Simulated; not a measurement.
# Timings for ZrAl2Si: PBE, r²SCAN and more

The system is a crystal of composition ZrAl2Si. A run at the r²SCAN level (4 atoms, 16×16×16 k mesh) took 3.9 min, on 1 thread of an Intel Xeon Platinum 8488C (Sapphire Rapids). Every run below took under five minutes.

Cell: 4 atoms, space group I-4m2, edges of 5.147 Å, angles of 135.3°, 135.3° and 65.1°, 16.65 Å³ per atom. Single points with forces, stress, bands on a path, DOS, Bader charges, populations and fields on a grid, computed with an electronic-structure code. Settings: a 16×16×16 k mesh; no spin polarisation. Hardware for each run: 1 thread of an Intel Xeon Platinum 8488C (Sapphire Rapids).
- LDA (plane waves to 420 eV with PAW): 2.2 min; no gap, pressure −5.2 GPa
- PBE (plane waves to 420 eV with PAW): 2.4 min; no gap, pressure 0.0 GPa
- r²SCAN (plane waves to 500 eV with PAW): 3.9 min; no gap, pressure −1.6 GPa

No ratio to PBE is drawn for r²SCAN, since the runs differ in settings.

The r²SCAN run was launched with `dft run input.yaml --threads 1 --pin off --max-ram 2560MiB --backend cpu --events-out ev --progress --plain --runs-dir out`.

Times are wall-clock times, each measured once on a shared host, where other jobs can slow it. The program was a development build of December 2026, and later builds may differ in speed. Results belong to these settings; their convergence is not shown here.
